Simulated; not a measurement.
# Timings for Ga6N7H24: PBE, RPA@PBE and more

Ga6N7H24 has 37 atoms, and is taken here with a charge of +1 and with spin multiplicity 1. A run at the RPA@PBE/def2-SVP level (410 basis functions) took 8.0 s, on one NVIDIA H100 GPU and 2 threads of an AMD EPYC 7R13 (Zen 3), building on an earlier run.

Neighbour distances: Ga–N 1.98 to 2.09 Å, Ga–H 1.56 to 1.58 Å, N–H 1.03 to 1.04 Å. Single points, run with an electronic-structure code. Settings: no search from other starts; started from an earlier run. Hardware for each run: one NVIDIA H100 GPU and 2 threads of an AMD EPYC 7R13 (Zen 3).

| Method | Basis | Energy (hartree) | Correlation energy (hartree) | HOMO–LUMO gap (eV) | Wall time | Notes |
| --- | --- | --- | --- | --- | --- | --- |
| PBE-D4 | def2-TZVP (649 functions) | −11944.88582 | – | 4.73 | 3.5 s | density fitting |
| B97M-V | def2-TZVP (649 functions) | −11944.84244 | – | 5.11 | 5.5 s | density fitting |
| r²SCAN-D4 | def2-TZVP (649 functions) | −11946.84764 | – | 5.41 | 5.5 s | density fitting; also forces |
| HSE06-D4 | def2-TZVP (649 functions) | −11945.13683 | – | 6.04 | 7.5 s | density fitting; also forces |
| PBE0-D4 | def2-TZVP (649 functions) | −11945.16453 | – | 6.81 | 3.4 s | density fitting |
| ωB97M-V | def2-TZVP (649 functions) | −11946.28929 | – | 10.56 | 6.5 s | density fitting |
| MP2 | def2-SVP (410 functions) | −11935.55254 | −2.59334 | – | 5.0 s | 61 frozen orbitals |
| RPA@PBE | def2-SVP (410 functions) | −11936.72188 | −3.98206 | – | 8.0 s | 61 frozen orbitals |

No ratio to PBE-D4/def2-TZVP is drawn for the higher levels, because of different settings or a start from an earlier run.

The RPA@PBE/def2-SVP run was launched with `dft run in.yaml --threads 2 --pin off --events-out ev --progress --plain --max-ram 20480MiB --backend cuda --devices 0, --max-vram 18GiB`.

Times are wall-clock times, each measured once on a host shared with other jobs, which makes it rough. Other jobs may have used the GPU too. The times of the program are those of a development build of December 2026. The results hold for the settings shown, and need not be converged.
